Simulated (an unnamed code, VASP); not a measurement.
The cost of calculations on Mg7ZnO8

The system is a periodic cell of composition Mg7ZnO8. A run at the r²SCAN level (64 atoms, 1×1×1 shifted k mesh) finished in 14 min in VASP, with 1 MPI rank on an Intel Xeon 6975P-C (Granite Rapids).

Cell: 64 atoms, space group P4_132, edges of 8.441 Å, angles of 90°, 9.40 Å³ per atom. Single points with forces and stress, run with VASP 6.6.1. Settings: a 1×1×1 shifted k mesh; no spin polarisation; symmetry off. Each one ran with 1 MPI rank on an Intel Xeon 6975P-C (Granite Rapids).

Method  Basis                    Gap (eV)  Pressure (GPa)  Largest force (eV/Å)  Wall time  Notes
PBEsol  PAW (Mg, O, Zn), 700 eV  4.89      −0.6            0.050                 6.6 min    also fields on a grid
r²SCAN  PAW (Mg, O, Zn), 770 eV  5.75      −1.9            0.082                 14 min

No ratio is drawn from the two times, since the runs differ in settings. The time of r²SCAN includes a first step with PBE, which took 5.1 min.

The cell is the same as above. Single point with forces, populations, fields on a grid and analysis of states, run with the unnamed code. Settings: plane waves to 500 eV with PAW; a 1×1×1 shifted k mesh; no spin polarisation; symmetry off. r²SCAN result: gap 5.76 eV, largest force 0.026 eV/Å.

Each step of the r²SCAN (VASP) run was launched with:
    mpirun -np 1 vasp_std > vasp.out

Times are wall-clock times, each measured once on a host shared with other jobs, which makes it rough. Gaps are read on the k mesh, which can miss the band edges. The 1×1×1 mesh is coarse, and a denser one would cost more. Results belong to these settings; their convergence is not shown here.
